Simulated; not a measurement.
The cost of calculations on InSiH3OF

InSiH3OF has 7 atoms, and is taken here as neutral and with spin multiplicity 2. A run at the r²SCAN-D4/def2-SVP level (87 basis functions) took 1.9 s, on 2 threads of an Intel Xeon 6975P-C (Granite Rapids).

Neighbour distances include: In–Si 2.95 Å, Si–F 1.68 Å, Si–O 1.60 Å, Si–H 1.46 Å. No bond of normal length joins InSiH2OF and H, which come within 1.68 Å. Single points, computed with an electronic-structure code. Settings: unrestricted. Each run used 2 threads of an Intel Xeon 6975P-C (Granite Rapids).

Method     Basis                    Energy (hartree)  Wall time  Notes
r²SCAN-D4  def2-SVP (87 functions)  −656.25108        1.9 s      no search from other starts; core potential
HF         STO-3G (49 functions)    −6141.95559       0.99 s

No cost ratio is given, since the runs differ in settings. ⟨S²⟩ of the unrestricted determinant reaches 0.92, against 0.75 for a pure spin state.

The r²SCAN-D4/def2-SVP run was launched with:
    dft run input.yaml --threads 2 --pin off --max-ram 4350MiB --events-out events.jsonl --progress --plain --runs-dir runs

Each time is the wall time of a single run on a host shared with other jobs, which makes it rough. The program was a development build of December 2026, and later builds may differ in speed. Unless noted, its times include a search for a lower state from other starts. The results hold for the settings shown, and need not be converged.
